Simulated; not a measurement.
# What PBE and CCSDT(Q) cost for Ge2H3

Ge2H3 has 5 atoms, and is taken here with a charge of +1 and with spin multiplicity 1. A run at the CCSDT(Q)/cc-pVTZ level (128 basis functions) finished in 12 s, on one NVIDIA H100 GPU and 2 threads of an AMD EPYC 7R13 (Zen 3). Every run below took under a minute.

Neighbour distances: Ge–Ge 2.49 Å, Ge–H 1.54 to 1.55 Å. Single points, computed with an electronic-structure code. Settings: cc-pVTZ (128 functions).

| Method | Energy (hartree) | Correlation energy (hartree) | Wall time | Hardware | Notes |
| --- | --- | --- | --- | --- | --- |
| PBE | −4154.91269 | – | 10 s | 1 thread, AMD EPYC 7R13 (Zen 3) | unrestricted |
| r²SCAN | −4155.51786 | – | 37 s | 1 thread, AMD EPYC 7R13 (Zen 3) | unrestricted |
| HF | −4152.25282 | – | 33 s | 1 thread, AMD EPYC 7R13 (Zen 3) | unrestricted |
| B3LYP | −4155.64683 | – | 8.5 s | 1 thread, AMD EPYC 7R13 (Zen 3) | unrestricted |
| PBE0 | −4155.01848 | – | 11 s | 1 thread, AMD EPYC 7R13 (Zen 3) | unrestricted |
| ωB97M-V | −4155.30794 | – | 53 s | 1 thread, AMD EPYC 7R13 (Zen 3) | unrestricted |
| B2PLYP | −4154.71896 | – | 21 s | 1 thread, AMD EPYC 7R13 (Zen 3) | 28 frozen orbitals; unrestricted |
| RPA@PBE | −4152.59260 | −0.39460 | 17 s | 1 thread, AMD EPYC 7R13 (Zen 3) | 28 frozen orbitals; unrestricted |
| CCSD(T) | −4152.47840 | −0.22690 | 5.5 s | 1 thread, AMD EPYC 7R13 (Zen 3) | 28 frozen orbitals |
| CCSDT(Q) | −4152.47997 | −0.22847 | 12 s | 1 × NVIDIA H100 + 2 threads, AMD EPYC 7R13 (Zen 3) | 28 frozen orbitals |

No ratio to PBE is drawn for the higher levels, because of different hardware or settings or searches for a lower state. ⟨S²⟩ of the unrestricted determinant reaches 0.29, against 0.00 for a pure spin state. CCSDT(Q) lies 1.57 millihartree below CCSD(T).

The CCSDT(Q) run was launched with `dft run in.yaml --threads 2 --pin off --events-out ev --progress --plain --max-ram 24576MiB --backend cuda --devices 0, --max-vram 18GiB`.

Times are wall-clock times, each measured once on a host shared with other jobs, which makes it rough. Other jobs may have used the GPU too. The times of the program are those of a development build of December 2026. Unless noted, its times include a search for a lower state from other starts. Results belong to these settings; their convergence is not shown here.
